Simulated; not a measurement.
The cost of calculations on MgGeN2

The system is a crystal of composition MgGeN2. A run at the G₀W₀@PBE level (4 atoms, 6×6×6 k mesh) needed 19 min, on 2 threads of an Arm Neoverse V1.

Cell: 4 atoms, space group R-3m, edges of 5.247 Å, angles of 32.8°, 9.41 Å³ per atom. Single points, run with an electronic-structure code. Settings: no spin polarisation.

Method      Basis        k mesh    Gap (eV)  Pressure (GPa)  Largest force (eV/Å)  Wall time  Hardware                                        Notes
PBE         PAW, 420 eV  8×8×8     2.52      7.0             0.239                 1.0 s      4 threads, Arm Neoverse V2                      also forces, stress and fields on a grid
r²SCAN      PAW, 500 eV  10×10×10  3.08      0.0             0.000                 4.4 s      2 threads, Intel Xeon 6975P-C (Granite Rapids)  also forces, stress, bands on a path and fields on a grid
HSE06       PAW, 420 eV  8×8×8     3.77      −2.2            0.181                 2.7 min    2 threads, Intel Xeon 6975P-C (Granite Rapids)  also forces, stress, bands on a path and fields on a grid
G₀W₀@HSE06  PAW, 420 eV  6×6×6     4.20      –               –                     8.8 min    2 threads, Arm Neoverse V1                      141 empty bands; screening to 140 eV; contour deformation
G₀W₀@LDA    PAW, 420 eV  6×6×6     3.62      –               –                     6.3 min    2 threads, Arm Neoverse V1                      141 empty bands; screening to 140 eV; contour deformation
G₀W₀@PBE    PAW, 420 eV  6×6×6     3.67      –               –                     19 min     2 threads, Arm Neoverse V1                      260 empty bands; screening to 210 eV; contour deformation

No ratio to PBE is drawn for the higher levels, since the runs differ in hardware and settings. The gap is 1.25 eV wider with HSE06 than with PBE. The 4.20 eV of G₀W₀@HSE06 is a quasiparticle gap; its starting point has 3.78 eV.

The G₀W₀@PBE run was launched with:
    dft run input.yaml --threads 2 --pin off --max-ram 3686MiB --backend cpu --events-out ev --progress --plain --runs-dir out

Times are wall-clock times, each measured once on a shared host, where other jobs can slow it. The times of the program are those of a development build of December 2026. Gaps are read on the k mesh, which can miss the band edges. The results hold for the settings shown, and need not be converged.
